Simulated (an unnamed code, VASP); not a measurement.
# Ti5C5 at 2 levels of theory: results, times and hardware

The system is a slab of composition Ti5C5. A run at the HSE06 level (10 atoms, 6×6×1 k mesh) took 99 s in the unnamed code, on 4 threads of an Intel Xeon at 2.3 GHz.

Cell: 10 atoms, edges of 3.036, 3.036 and 24.662 Å, angles of 90°. Single point, run with the unnamed code. Settings: plane waves to 420 eV with PAW (an earlier set); a 6×6×1 k mesh; no spin polarisation. HSE06 took 99 s on 4 threads of an Intel Xeon at 2.3 GHz. Result: no gap.

Another structure of this composition, at the start: 10 atoms, edges of 3.064, 3.064 and 26.257 Å, angles of 90°, 90° and 120°. Relaxation of the atoms, computed with VASP 6.6.1. Settings: plane waves to 520 eV with PAW (C, Ti_sv); a 12×12×1 k mesh; no spin polarisation; PBE, with 4 MPI ranks on an AMD EPYC 7R43 (Zen 3). Result: no gap.

The HSE06 run was launched with `dft run input.yaml --threads 4 --pin off --max-ram 6144MiB --backend cpu --events-out ev --progress --plain --runs-dir out`.

Each time is the wall time of a single run on a shared host, where other jobs can slow it. The times of the unnamed code are those of a development build of December 2026. Results belong to these settings; their convergence is not shown here.
